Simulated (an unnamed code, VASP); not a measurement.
# DyNi2: results and run times by method

The system is a crystal of composition DyNi2. A run at the r²SCAN level (6 atoms, 2×2×2 shifted k mesh) took 37 min in VASP, with 1 MPI rank on an AMD EPYC (Zen 5).

Starting cell: 6 atoms, space group Fd-3m, edges of 5.069 Å, angles of 60°, 15.35 Å³ per atom. Relaxation of cell and atoms, run with the unnamed code. Settings: plane waves to 630 eV with PAW (another set); a 10×10×10 k mesh; no spin polarisation; PBE. Result: relaxed volume 15.28 Å³/atom, no gap.

Another cell: 6 atoms, space group P1, edges of 5.158, 5.239 and 4.906 Å, angles of 61.6°, 60.9° and 59.5°, 15.85 Å³ per atom. Single point with forces, stress and populations, computed with VASP 6.6.1. Settings: plane waves to 800 eV with PAW (Dy, Ni); a 2×2×2 shifted k mesh; spin-polarised. r²SCAN took 37 min with 1 MPI rank on an AMD EPYC (Zen 5). Result: no gap, pressure −4.9 GPa, largest force 1.133 eV/Å, net moment 9.18 μB.

The forces show that the atoms are well away from equilibrium. The time of r²SCAN includes a first step with PBE, which took 5.9 min.

Each step of the r²SCAN run was launched with `mpirun -np 1 vasp_std > vasp.out`.

Each time is the wall time of a single run on a host shared with other jobs, which makes it rough. The unnamed code was a development build of December 2026. The 2×2×2 mesh is coarse, and a denser one would cost more. Some runs may not have reached the lowest state. The results hold for the settings shown, and need not be converged.
